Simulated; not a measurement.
# How long does HSE06 take for Ba8Zr8HO24?

The system is a supercell of composition Ba8Zr8HO24 with a charge of −1 per cell. A run at the HSE06 level (41 atoms, 1×1×1 shifted k mesh) finished in 1.8 min, on 7 threads of an Arm Neoverse V2.

Cell: 41 atoms, edges of 8.362 Å, angles of 90°, 14.26 Å³ per atom. Single points with forces, populations and analysis of states, computed with an electronic-structure code. Settings: no spin polarisation.
- PBE (plane waves to 420 eV with PAW; 1×1×1 shifted mesh; symmetry off): 4.1 s on one NVIDIA H100 GPU and 2 threads of an AMD EPYC 7R13 (Zen 3); gap 2.64 eV, largest force 0.155 eV/Å
- PBEsol (plane waves to 420 eV with PAW; 1×1×1 mesh): 6.4 s on one NVIDIA H100 GPU and 2 threads of an AMD EPYC 7R13 (Zen 3); gap 1.90 eV, largest force 0.681 eV/Å
- r²SCAN (plane waves to 500 eV with PAW; 1×1×1 shifted mesh; symmetry off): 9.1 s on one NVIDIA H100 GPU and 2 threads of an AMD EPYC 7R13 (Zen 3); gap 3.06 eV, largest force 0.217 eV/Å
- HSE06 (plane waves to 420 eV with PAW; 1×1×1 shifted mesh; symmetry off): 1.8 min on 7 threads of an Arm Neoverse V2; gap 3.94 eV, largest force 0.159 eV/Å
- HSE06 (plane waves to 420 eV with PAW; 1×1×1 mesh): 21 s on one NVIDIA H100 GPU and 2 threads of an AMD EPYC 7R13 (Zen 3); gap 3.27 eV, largest force 0.761 eV/Å

No ratio to PBE is drawn for r²SCAN, HSE06 (CPU) or HSE06 (GPU), since the runs differ in hardware or settings. From PBE to HSE06 (CPU) the gap goes from 2.64 to 3.94 eV.

The HSE06 (CPU) run was launched with `dft run in.yaml --threads 7 --pin off --max-ram 13300MiB --runs-dir r --events-out ev --progress --plain`.

Each time is the wall time of a single run on a shared host, where other jobs can slow it. Other jobs may have used the GPU too. The program was a development build of December 2026, and later builds may differ in speed. Gaps lie between the cell's highest filled and lowest empty level on the k mesh. The 1×1×1 mesh is coarse, and a denser one would cost more. Results belong to these settings; their convergence is not shown here.
